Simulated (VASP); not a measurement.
# The cost of calculations on Cu2Zn

The system is a slab of composition Cu2Zn. A run at the r²SCAN level (3 atoms, 13×9×1 k mesh) needed 8.7 min in VASP, with 1 MPI rank on an Intel Xeon.

Cell: 3 atoms, edges of 2.529, 3.576 and 18.529 Å, angles of 90°. Single point with forces, stress and fields on a grid, run with VASP 6.6.1. Settings: plane waves to 580 eV with PAW (Cu, Zn); a 13×9×1 k mesh; no spin polarisation. r²SCAN took 8.7 min with 1 MPI rank on an Intel Xeon. Result: no gap, largest force 0.335 eV/Å.

The time of r²SCAN includes a first step with PBE, which took 2.5 min.

Another structure of this composition: 3 atoms, edges of 2.567, 2.567 and 19.630 Å, angles of 90°. Single point with forces and stress, computed with VASP 6.6.1. Settings: plane waves to 520 eV with PAW (Cu, Zn); a 14×14×1 k mesh; no spin polarisation. PBE took 2.2 min with 1 MPI rank on an Intel Xeon 6975P-C (Granite Rapids). Result: no gap, largest force 0.339 eV/Å.

Each step of the r²SCAN run was launched with `mpirun -np 1 vasp_std > vasp.out`.

Times are wall-clock times, each measured once on a host shared with other jobs, which makes it rough. Results belong to these settings; their convergence is not shown here.
